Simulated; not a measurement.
What r²SCANh and PBE0 cost for CH5ClOSn

CH5ClOSn has 9 atoms, and is taken here with a charge of −1 and with spin multiplicity 2. A run at the PBE0/def2-TZVPD level (224 basis functions) needed 25 s, on 4 threads of an Arm Neoverse V1.

Neighbour distances include: Sn–C 2.17 Å, C–Cl 1.82 Å, C–O 1.38 Å, Sn–H 1.70 to 1.71 Å. Single point, computed with an electronic-structure code. Settings: def2-TZVPD (224 functions); unrestricted; core potential. PBE0 took 25 s on 4 threads of an Arm Neoverse V1. Result: energy −790.56251 hartree.

Another geometry was used too. Neighbour distances include: Sn–C 2.43 Å, C–Cl 2.04 Å, C–O 1.54 Å, Sn–H 1.90 to 1.91 Å. The geometry need not be a minimum. Single point with forces, run with an electronic-structure code. Settings: def2-SVP (97 functions); unrestricted; core potential. r²SCANh-D3(BJ) took 6.5 s on 4 threads of an Arm Neoverse V1. Result: energy −790.43961 hartree.

The PBE0/def2-TZVPD run was launched with:
    dft run in.yaml --threads 4 --pin off --events-out ev --progress --plain --max-ram 10444MiB

Times are wall-clock times, each measured once on a host shared with other jobs, which makes it rough. The times of the program are those of a development build of December 2026. Unless noted, its times include a search for a lower state from other starts. Results belong to these settings; their convergence is not shown here.
